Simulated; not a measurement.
How long does CCSD(T) take for GaBHSF?

GaBHSF (SMILES F[B]1[S][GaH]1) has 5 atoms, and is taken here as neutral and with spin multiplicity 1. A run at the CCSD(T)/def2-TZVPP level (166 basis functions) finished in 48 s, on 2 threads of an Arm Neoverse V1.

Neighbour distances include: Ga–S 2.36 Å, Ga–B 2.00 Å, B–S 1.76 Å, B–F 1.31 Å. Single points, run with an electronic-structure code. Hardware for each run: 2 threads of an Arm Neoverse V1.

Method      Basis                       Energy (hartree)  Correlation energy (hartree)  HOMO–LUMO gap (eV)  Dipole (D)  Wall time  Notes
LDA         def2-TZVPP (166 functions)  −2443.17978       –                             2.70                –           1.1 s
revPBE-D4   def2-TZVPP (166 functions)  −2448.23990       –                             2.81                –           2.2 s
B97M-V      def2-TZVPP (166 functions)  −2447.98855       –                             3.07                –           9.0 s
r²SCAN-D4   def2-TZVPP (166 functions)  −2448.38769       –                             3.13                2.11        6.0 s      also forces
HSE06-D4    def2-TZVPP (166 functions)  −2447.94768       –                             3.77                –           3.5 s
PBE0-D4     def2-TZVPP (166 functions)  −2447.96109       –                             4.53                –           3.0 s
r²SCANh-D4  def2-TZVPP (166 functions)  −2448.36746       –                             3.78                –           6.5 s
B2PLYP      def2-TZVPP (166 functions)  −2447.91057       –                             –                   –           5.5 s      16 frozen orbitals
MP2         def2-QZVPP (303 functions)  −2446.70039       −1.02940                      –                   –           15 s       16 frozen orbitals
RPA@PBE     def2-TZVPP (166 functions)  −2446.69870       −1.15068                      –                   –           4.3 s      16 frozen orbitals
CCSD(T)     def2-TZVPP (166 functions)  −2446.39808       −0.78350                      –                   –           48 s       16 frozen orbitals

With matching settings and hardware, B2PLYP/def2-TZVPP took about 4.8 times as long as LDA/def2-TZVPP, RPA@PBE/def2-TZVPP about 3.7 times and CCSD(T)/def2-TZVPP about 42 times. No ratio to LDA/def2-TZVPP is drawn for r²SCAN-D4/def2-TZVPP or MP2/def2-QZVPP, since the runs differ in settings.

The CCSD(T)/def2-TZVPP run was launched with:
    dft run in.yaml --threads 2 --pin off --events-out ev --progress --plain --max-ram 4352MiB

Times are wall-clock times, each measured once on a host shared with other jobs, which makes it rough. The program was a development build of December 2026, and later builds may differ in speed. Unless noted, its times include a search for a lower state from other starts. Results belong to these settings; their convergence is not shown here.
